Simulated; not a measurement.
The cost of calculations on C3H4FNOSi

C3H4FNOSi (SMILES Fc1coc([SiH3])n1) has 11 atoms, and is taken here as neutral and with spin multiplicity 1. A run at the CCSD(T)/def2-SVP level (122 basis functions) finished in 9.9 s, on 2 threads of an Intel Xeon 6975P-C (Granite Rapids).

Neighbour distances include: Si–C 1.89 Å, C–F 1.32 Å, C–O 1.36 Å, C–N 1.31 to 1.36 Å. Single points, computed with an electronic-structure code. Each one ran with 2 threads of an Intel Xeon 6975P-C (Granite Rapids).

Method   Basis                       Energy (hartree)  Correlation energy (hartree)  Wall time  Notes
MP2      def2-TZVPP (284 functions)  −634.98686        −1.26186                      7.2 s      11 frozen orbitals
CCSD(T)  def2-SVP (122 functions)    −634.29285        −1.08019                      9.9 s      11 frozen orbitals

No cost ratio is given, since the runs differ in settings.

Another geometry was used too. Neighbour distances include: Si–C 1.88 Å, C–F 1.32 Å, C–O 1.35 Å, C–N 1.30 to 1.35 Å. Single point, computed with an electronic-structure code. Settings: def2-SVP (122 functions); no search from other starts. r²SCAN-D4 took 1.8 s on 2 threads of an Intel Xeon 6975P-C (Granite Rapids). Result: energy −635.44832 hartree, HOMO–LUMO gap 4.77 eV.

The CCSD(T)/def2-SVP run was launched with:
    dft run input.yaml --threads 2 --pin off --max-ram 5220MiB --events-out events.jsonl --progress --plain --runs-dir runs

Each time is the wall time of a single run on a shared host, where other jobs can slow it. The times of the program are those of a development build of December 2026. Unless noted, its times include a search for a lower state from other starts. The results hold for the settings shown, and need not be converged.
